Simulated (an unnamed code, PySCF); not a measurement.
# CH6BFO2Si at 15 levels of theory: results, times and hardware

CH6BFO2Si (SMILES COB(F)O[SiH3]) has 12 atoms, and is taken here as neutral and with spin multiplicity 1. A run at the CCSD(T)/def2-TZVPP level (281 basis functions) took 5.4 min in the unnamed code, on 4 threads of an Arm Neoverse V1.

Neighbour distances include: Si–O 1.65 Å, C–O 1.41 Å, B–F 1.33 Å, B–O 1.35 Å. Single points, run with the unnamed code. Hardware for each run: 4 threads of an Arm Neoverse V1.

| Method | Basis | Energy (hartree) | Correlation energy (hartree) | HOMO–LUMO gap (eV) | Dipole (D) | Wall time | Notes |
| --- | --- | --- | --- | --- | --- | --- | --- |
| LDA | def2-TZVPP (281 functions) | −603.14704 | – | 6.53 | – | 1.6 s |  |
| BLYP-D4 | def2-TZVPP (281 functions) | −606.63463 | – | 6.67 | – | 2.4 s |  |
| B97M-V | def2-TZVPP (281 functions) | −606.54616 | – | 7.27 | – | 12 s |  |
| r²SCAN-D4 | def2-TZVPP (281 functions) | −606.50860 | – | 7.46 | 1.71 | 6.0 s | also forces |
| HSE06-D4 | def2-TZVPP (281 functions) | −606.20705 | – | 8.27 | – | 3.8 s |  |
| PBE0-D4 | def2-TZVPP (281 functions) | −606.22908 | – | 9.05 | – | 3.6 s |  |
| ωB97X-V | def2-TZVPP (281 functions) | −606.54232 | – | 13.47 | – | 9.0 s |  |
| PBE-QIDH | def2-TZVPP (281 functions) | −606.10254 | – | – | – | 7.0 s | 10 frozen orbitals |
| MP2 | def2-QZVPP (535 functions) | −605.72310 | −1.19244 | – | – | 29 s | 10 frozen orbitals |
| RPA@PBE | def2-TZVPP (281 functions) | −606.20175 | −1.77120 | – | – | 7.0 s | 10 frozen orbitals |
| CCSD(T) | def2-TZVPP (281 functions) | −605.68654 | −1.18029 | – | – | 5.4 min | 10 frozen orbitals |

At the same numerical settings on the same kind of machine, PBE-QIDH/def2-TZVPP took about 4.5 times as long as LDA/def2-TZVPP, RPA@PBE/def2-TZVPP about 4.5 times and CCSD(T)/def2-TZVPP about 210 times. No ratio to LDA/def2-TZVPP is drawn for r²SCAN-D4/def2-TZVPP or MP2/def2-QZVPP, since the runs differ in settings.

The geometry is the same as above. Single points, computed with PySCF 2.14.0. Hardware for each run: 1 thread of an Intel Xeon at 2.7 GHz.

| Method | Basis | Energy (hartree) | HOMO–LUMO gap (eV) | Dipole (D) | Notes |
| --- | --- | --- | --- | --- | --- |
| PBE | cc-pVDZ (118 functions) | −606.02469 | 6.86 | 1.70 | also forces |
| HF | def2-SVP (118 functions) | −604.01618 | 16.84 | 2.00 | also forces |
| PBE0 | def2-SVP (118 functions) | −605.74335 | 9.56 | 1.85 | also forces |
| B2PLYP | STO-3G (40 functions) | −598.28047 | – | – | 10 frozen orbitals |

The CCSD(T)/def2-TZVPP run was launched with `dft run in.yaml --threads 4 --pin off --events-out ev --progress --plain --max-ram 10444MiB`.

Times are wall-clock times, each measured once on a shared host, where other jobs can slow it. The times of the unnamed code are those of a development build of December 2026. Unless noted, its times include a search for a lower state from other starts. The results hold for the settings shown, and need not be converged.
